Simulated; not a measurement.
# The cost of calculations on C4H3BF2S

C4H3BF2S (SMILES C=C(C=C=S)B(F)F) has 11 atoms, and is taken here as neutral and with spin multiplicity 1. A run at the CCSD(T)/def2-SVP level (131 basis functions) finished in 20 s, on 4 threads of an Arm Neoverse V1.

Neighbour distances include: C–S 1.55 Å, B–F 1.32 Å, C–C 1.32 to 1.46 Å, B–C 1.56 Å. Single points, run with an electronic-structure code. Each run used 4 threads of an Arm Neoverse V1.

| Method | Basis | Energy (hartree) | Correlation energy (hartree) | Wall time | Notes |
| --- | --- | --- | --- | --- | --- |
| MP2 | def2-TZVPP (301 functions) | −775.92169 | −1.37281 | 7.2 s | 12 frozen orbitals |
| CCSD(T) | def2-SVP (131 functions) | −775.12851 | −1.16663 | 20 s | 12 frozen orbitals |

No cost ratio is given, since the runs differ in settings.

Another geometry was used too. Neighbour distances include: C–S 1.55 Å, B–F 1.32 Å, C–C 1.31 to 1.46 Å, B–C 1.56 Å. Single point, computed with an electronic-structure code. Settings: def2-SVP (131 functions); no search from other starts. r²SCAN-D4 took 1.7 s on 4 threads of an Arm Neoverse V1. Result: energy −776.40203 hartree.

The CCSD(T)/def2-SVP run was launched with `dft run input.yaml --threads 4 --pin off --max-ram 7830MiB --events-out events.jsonl --progress --plain --runs-dir runs`.

Each time is the wall time of a single run on a shared host, where other jobs can slow it. The program was a development build of December 2026, and later builds may differ in speed. Unless noted, its times include a search for a lower state from other starts. The results hold for the settings shown, and need not be converged.
